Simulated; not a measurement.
# What PBE and B2PLYP cost for P3

P3 has 3 atoms, and is taken here with a charge of +1 and with spin multiplicity 3, which need not be its ground state. A run at the B2PLYP/def2-QZVPP level (210 basis functions) took 2.1 min, on 1 thread of an Arm Neoverse V2. Every run below took under five minutes.

Neighbour distances: P–P 2.06 Å. Single points, run with an electronic-structure code.

| Method | Basis | Energy (hartree) | Correlation energy (hartree) | Wall time | Hardware | Notes |
| --- | --- | --- | --- | --- | --- | --- |
| BLYP | def2-QZVPP (210 functions) | −1023.76174 | – | 65 s | 1 thread, Arm Neoverse V2 | unrestricted |
| PBE | def2-QZVPP (210 functions) | −1023.27479 | – | 61 s | 1 thread, Arm Neoverse V2 | unrestricted |
| B97M-V | def2-QZVPP (210 functions) | −1023.46243 | – | 3.5 min | 1 thread, Arm Neoverse V2 | unrestricted |
| r²SCAN | def2-QZVPP (210 functions) | −1023.65244 | – | 2.2 min | 1 thread, Arm Neoverse V2 | unrestricted |
| HF | def2-QZVPP (210 functions) | −1021.94583 | – | 92 s | 1 thread, Arm Neoverse V2 | unrestricted |
| B3LYP | def2-QZVPP (210 functions) | −1023.78231 | – | 87 s | 1 thread, Arm Neoverse V2 | unrestricted |
| PBE0 | def2-QZVPP (210 functions) | −1023.33732 | – | 78 s | 1 thread, Arm Neoverse V2 | unrestricted |
| ωB97M-V | def2-QZVPP (210 functions) | −1023.66099 | – | 2.8 min | 1 thread, Arm Neoverse V2 | unrestricted |
| B2PLYP | def2-QZVPP (210 functions) | −1023.36046 | – | 2.1 min | 1 thread, Arm Neoverse V2 | 15 frozen orbitals; unrestricted |
| MP2 | cc-pVDZ (54 functions) | −1022.14609 | −0.29619 | 5.5 s | 1 thread, Arm Neoverse V1 | 15 frozen orbitals; restricted open-shell |
| RPA@PBE | cc-pVDZ (54 functions) | −1022.35554 | −0.54471 | 16 s | 1 thread, Arm Neoverse V1 | 15 frozen orbitals; unrestricted |
| CCSD(T) | cc-pVDZ (54 functions) | −1022.21493 | −0.36502 | 41 s | 1 thread, Arm Neoverse V1 | 15 frozen orbitals; restricted open-shell; also forces |
| CCSDT(Q) | cc-pVDZ (54 functions) | −1022.22039 | −0.37048 | 2.1 min | 1 thread, Arm Neoverse V1 | 15 frozen orbitals; restricted open-shell |

No ratio to PBE/def2-QZVPP is drawn for the higher levels, because of different hardware or settings or searches for a lower state. ⟨S²⟩ of the unrestricted determinant reaches 3.15, against 2.00 for a pure spin state. CCSDT(Q)/cc-pVDZ lies 5.46 millihartree below CCSD(T)/cc-pVDZ. The T1 diagnostic reaches 0.100, so coupled cluster is less dependable here than usual.

The B2PLYP/def2-QZVPP run was launched with `dft run in.yaml --threads 1 --pin off --events-out ev --progress --plain --max-ram 2393MiB`.

Each time is the wall time of a single run on a shared host, where other jobs can slow it. The times of the program are those of a development build of December 2026. Unless noted, its times include a search for a lower state from other starts. The results hold for the settings shown, and need not be converged.
